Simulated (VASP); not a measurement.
# UNCl at 2 levels of theory: results, times and hardware

The system is a crystal of composition UNCl. A run at the PBE0 level (6 atoms, 4×4×2 k mesh) needed 39 min in VASP, on one NVIDIA H100 GPU and 1 MPI rank on an AMD EPYC 7R13 (Zen 3).

Cell: 6 atoms, space group P4/nmm, edges of 4.000, 4.000 and 6.741 Å, angles of 90°, 17.97 Å³ per atom. Single points with forces, stress and populations, run with VASP 6.6.1. Settings: a 4×4×2 k mesh; spin-polarised.
- PBE (plane waves to 600 eV with PAW (Cl, N, U); also fields on a grid): 15 min with 1 MPI rank on an Intel Xeon Platinum 8488C (Sapphire Rapids); no gap, pressure −1.3 GPa, largest force 0.145 eV/Å
- PBE0 (plane waves to 640 eV with PAW (Cl, N, U)): 39 min on one NVIDIA H100 GPU and 1 MPI rank on an AMD EPYC 7R13 (Zen 3); gap 2.55 eV, pressure −1.6 GPa, largest force 0.507 eV/Å

No cost ratio is given, since the runs differ in hardware and settings. The time of PBE0 includes a first step with PBE, which took 11 min.

Each step of the PBE0 run was launched with `mpirun -np 1 vasp_std > vasp.out`.

Times are wall-clock times, each measured once on a host shared with other jobs, which makes it rough. Other jobs may have used the GPU too. Gaps are read on the k mesh, which can miss the band edges. The 4×4×2 mesh is coarse, and a denser one would cost more. Some runs may not have reached the lowest state. The results hold for the settings shown, and need not be converged.
